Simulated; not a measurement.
# C2H6BrGaO: results and run times by method

C2H6BrGaO has 11 atoms, and is taken here as neutral and with spin multiplicity 1. A run at the r²SCAN-D4/def2-SVP level (136 basis functions) needed 2.5 s, on 2 threads of an Intel Xeon Platinum 8259CL (Cascade Lake). Every run below took under ten seconds.

Neighbour distances include: Ga–Br 2.76 Å, C–Br 1.98 Å, Ga–O 1.73 Å, Ga–C 2.03 Å. Single points, run with an electronic-structure code. Each run used 2 threads of an Intel Xeon Platinum 8259CL (Cascade Lake).

| Method | Basis | Energy (hartree) | HOMO–LUMO gap (eV) | Wall time | Notes |
| --- | --- | --- | --- | --- | --- |
| r²SCAN-D4 | def2-SVP (136 functions) | −4653.30484 | 5.20 | 2.5 s | no search from other starts |
| HF | STO-3G (57 functions) | −4597.70853 | – | 0.70 s |  |

No cost ratio is given, since the runs differ in settings.

The r²SCAN-D4/def2-SVP run was launched with `dft run input.yaml --threads 2 --pin off --max-ram 5220MiB --events-out events.jsonl --progress --plain --runs-dir runs`.

Times are wall-clock times, each measured once on a host shared with other jobs, which makes it rough. The program was a development build of December 2026, and later builds may differ in speed. Unless noted, its times include a search for a lower state from other starts. The results hold for the settings shown, and need not be converged.
